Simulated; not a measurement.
The cost of calculations on LaAl3As4

The system is a crystal of composition LaAl3As4. A run at the r²SCAN level (8 atoms, 4×4×4 k mesh) finished in 8.2 s, on 2 threads of an Arm Neoverse V1. Every run below took under ten seconds.

Cell: 8 atoms, space group Pm-3m, edges of 5.623 Å, angles of 90°, 22.23 Å³ per atom. Single points with forces and stress, run with an electronic-structure code. Settings: a 4×4×4 k mesh; no spin polarisation. Each run used 2 threads of an Arm Neoverse V1.

Method  Basis        Gap (eV)  Pressure (GPa)  Wall time  Notes
PBE     PAW, 420 eV  none      1.0             4.0 s      also bands on a path
r²SCAN  PAW, 500 eV  none      0.0             8.2 s

No ratio is drawn from the two times, since the runs differ in settings.

The r²SCAN run was launched with:
    dft run input.yaml --threads 2 --pin off --max-ram 3686MiB --backend cpu --events-out ev --progress --plain --runs-dir out

Times are wall-clock times, each measured once on a shared host, where other jobs can slow it. The times of the program are those of a development build of December 2026. The results hold for the settings shown, and need not be converged.
